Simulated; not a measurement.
# Timings for AlSi2H5O: HF and r²SCAN

AlSi2H5O (SMILES [AlH2][Si]=[O+][SiH3]) has 9 atoms, and is taken here with a charge of +1 and with spin multiplicity 2. A run at the r²SCAN-D4/def2-SVP level (93 basis functions) needed 2.4 s, on 2 threads of an Intel Xeon at 2.7 GHz. Every run below took under ten seconds.

Neighbour distances: Al–Si 2.50 Å, Si–O 1.56 to 1.74 Å, Si–H 1.46 Å, Al–H 1.55 to 1.56 Å. Single points, run with an electronic-structure code. Settings: unrestricted. Hardware for each run: 2 threads of an Intel Xeon at 2.7 GHz.

| Method | Basis | Energy (hartree) | Wall time | Notes |
| --- | --- | --- | --- | --- |
| r²SCAN-D4 | def2-SVP (93 functions) | −898.91331 | 2.4 s | no search from other starts |
| HF | STO-3G (37 functions) | −886.80807 | 0.51 s |  |

No ratio is drawn from the two times, since the runs differ in settings.

The r²SCAN-D4/def2-SVP run was launched with `dft run input.yaml --threads 2 --pin off --max-ram 4350MiB --events-out events.jsonl --progress --plain --runs-dir runs`.

Times are wall-clock times, each measured once on a host shared with other jobs, which makes it rough. The times of the program are those of a development build of December 2026. Unless noted, its times include a search for a lower state from other starts. Results belong to these settings; their convergence is not shown here.
